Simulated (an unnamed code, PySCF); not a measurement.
How long does PBE0 take for C4H2F4O?

C4H2F4O (SMILES FC1=C(F)C(F)(F)OC1) has 11 atoms, and is taken here as neutral and with spin multiplicity 1. An NMR calculation at the PBE0/pcSseg-1 level (163 basis functions) took 17 s in PySCF, on 1 thread of an Intel Xeon Platinum 8581C (Emerald Rapids).

Neighbour distances: C–F 1.32 to 1.36 Å, C–O 1.36 to 1.42 Å, C–C 1.33 to 1.51 Å, C–H 1.10 Å. Single points, computed with the unnamed code. Each run used 4 threads of an Arm Neoverse V1.

Method     Basis                     Energy (hartree)  Notes
r²SCAN-D4  def2-SVP (136 functions)  −627.41276        no search from other starts
HF         STO-3G (47 functions)     −616.75991

Another geometry was used too. Neighbour distances: C–F 1.32 to 1.35 Å, C–O 1.36 to 1.42 Å, C–C 1.33 to 1.51 Å, C–H 1.10 Å. NMR calculation, computed with PySCF 2.14.0 (with in-house routines). Settings: pcSseg-1 (163 functions); density fitting. PBE0 took 17 s on 1 thread of an Intel Xeon Platinum 8581C (Emerald Rapids). Result: mean C shielding 63.7 ppm, mean H shielding 26.77 ppm, HOMO–LUMO gap 7.88 eV.

The r²SCAN-D4/def2-SVP run was launched with:
    dft run input.yaml --threads 4 --pin off --max-ram 7830MiB --events-out events.jsonl --progress --plain --runs-dir runs

Each time is the wall time of a single run on a shared host, where other jobs can slow it. The results hold for the settings shown, and need not be converged.
